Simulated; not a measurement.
C2H6N2O2 at 3 levels of theory: results, times and hardware

C2H6N2O2 (SMILES NC=O.NC=O) has 12 atoms, and is taken here as neutral and with spin multiplicity 1. A geometry optimisation at the PBE0-D4/def2-TZVPP level (270 basis functions) finished in 25 s, on 4 threads of an Intel Xeon Platinum 8488C (Sapphire Rapids).

Neighbour distances at the start: C–O 1.24 Å, C–N 1.34 Å, N–H 1.02 to 1.05 Å, C–H 1.13 Å. No bond of normal length joins CH3NO and CH3NO, which come within 1.75 Å. Geometry optimisations, computed with an electronic-structure code.

Method   Basis                       Energy (hartree)  Wall time  Hardware
PBE-D4   def2-SVP (114 functions)    −339.19426        8.5 s      4 threads, AMD EPYC (Zen 3)
HF       6-31G* (102 functions)      −337.88282        22 s       4 threads, AMD EPYC (Zen 3)
PBE0-D4  def2-TZVPP (270 functions)  −339.58759        25 s       4 threads, Intel Xeon Platinum 8488C (Sapphire Rapids)

No ratio to PBE-D4/def2-SVP is drawn for PBE0-D4/def2-TZVPP, since the runs differ in hardware and settings.

The PBE0-D4/def2-TZVPP run was launched with:
    dft run input.yaml --threads 4 --pin off --max-ram 10240MiB --backend cpu --events-out ev --progress --plain --runs-dir out

Each time is the wall time of a single run on a shared host, where other jobs can slow it. The times of the program are those of a development build of December 2026. Unless noted, its times include a search for a lower state from other starts. The results hold for the settings shown, and need not be converged.
